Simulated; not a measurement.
# C5H5BrO: results and run times by method

C5H5BrO (SMILES C=CC(=C)C(=O)Br) has 12 atoms, and is taken here as neutral and with spin multiplicity 1. A run at the CCSD(T)/def2-SVP level (141 basis functions) took 38 s, on 4 threads of an Arm Neoverse V1. Every run below took under a minute.

Neighbour distances: C–Br 2.01 Å, C–O 1.19 Å, C–C 1.34 to 1.50 Å, C–H 1.09 to 1.10 Å. Single points, computed with an electronic-structure code. Each run used 4 threads of an Arm Neoverse V1.
- PBE0 (def2-SVPD, 204 functions; also forces): 6.6 s; energy −2841.77654 hartree, HOMO–LUMO gap 5.02 eV, dipole 3.26 D
- MP2 (def2-TZVPP, 304 functions; 15 frozen orbitals): 11 s; energy −2840.88691 hartree, correlation energy −1.30105 hartree
- CCSD(T) (def2-SVP, 141 functions; 15 frozen orbitals): 38 s; energy −2840.11612 hartree, correlation energy −1.15146 hartree

No ratio to PBE0/def2-SVPD is drawn for MP2/def2-TZVPP or CCSD(T)/def2-SVP, since the runs differ in settings.

Another geometry was used too. Neighbour distances: C–Br 1.99 Å, C–O 1.18 Å, C–C 1.33 to 1.47 Å, C–H 1.08 Å. Single point, computed with an electronic-structure code. Settings: def2-SVP (141 functions); no search from other starts. r²SCAN-D4 took 2.0 s on 4 threads of an Arm Neoverse V1. Result: energy −2842.20530 hartree.

The CCSD(T)/def2-SVP run was launched with `dft run input.yaml --threads 4 --pin off --max-ram 7830MiB --events-out events.jsonl --progress --plain --runs-dir runs`.

Times are wall-clock times, each measured once on a host shared with other jobs, which makes it rough. The times of the program are those of a development build of December 2026. Unless noted, its times include a search for a lower state from other starts. The results hold for the settings shown, and need not be converged.
